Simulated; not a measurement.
# How long does PBE0 take for Zn10O10?

Zn10O10 has 20 atoms, and is taken here with a charge of −1 and with spin multiplicity 2. A run at the PBE0-D4/def2-SVP level (450 basis functions) took 10 s, on one NVIDIA H100 GPU and 2 threads of an AMD EPYC 7R13 (Zen 3). Every run below took under a minute.

Neighbour distances: Zn–Zn 2.62 to 3.03 Å, Zn–O 1.78 to 2.17 Å. Single points, run with an electronic-structure code. Settings: def2-SVP (450 functions); unrestricted; no search from other starts; density fitting. Each one ran with one NVIDIA H100 GPU and 2 threads of an AMD EPYC 7R13 (Zen 3).

| Method | Energy (hartree) | Wall time | Notes |
| --- | --- | --- | --- |
| LDA | −18509.46369 | 5.5 s | started from an earlier run |
| PBE-D4 | −18540.18204 | 4.5 s | started from an earlier run |
| PBE0-D4 | −18540.37475 | 10 s |  |

No ratio to PBE-D4 is drawn for PBE0-D4, since the runs differ in settings.

The PBE0-D4 run was launched with `dft run in.yaml --threads 2 --pin off --events-out ev --progress --plain --max-ram 32768MiB --backend cuda --devices 0, --max-vram 18GiB`.

Times are wall-clock times, each measured once on a shared host, where other jobs can slow it. Other jobs may have used the GPU too. The times of the program are those of a development build of December 2026. Results belong to these settings; their convergence is not shown here.
